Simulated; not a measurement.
# Timings for CH3FNO: HF and r²SCAN

CH3FNO (SMILES [O]NCF) has 7 atoms, and is taken here as neutral and with spin multiplicity 2. A run at the r²SCAN-D4/def2-SVP level (71 basis functions) finished in 2.9 s, on 1 thread of an Arm Neoverse V1. Every run below took under ten seconds.

Neighbour distances include: C–F 1.37 Å, N–O 1.27 Å, C–N 1.42 Å, N–H 1.02 Å. Single points, computed with an electronic-structure code. Settings: unrestricted. Each one ran with 1 thread of an Arm Neoverse V1.

| Method | Basis | Energy (hartree) | Wall time | Notes |
| --- | --- | --- | --- | --- |
| r²SCAN-D4 | def2-SVP (71 functions) | −269.29635 | 2.9 s | no search from other starts |
| HF | STO-3G (23 functions) | −264.70365 | 0.18 s |  |

No ratio is drawn from the two times, since the runs differ in settings.

The r²SCAN-D4/def2-SVP run was launched with `dft run input.yaml --threads 1 --pin off --max-ram 2610MiB --events-out events.jsonl --progress --plain --runs-dir runs`.

Times are wall-clock times, each measured once on a shared host, where other jobs can slow it. The program was a development build of December 2026, and later builds may differ in speed. Unless noted, its times include a search for a lower state from other starts. Results belong to these settings; their convergence is not shown here.
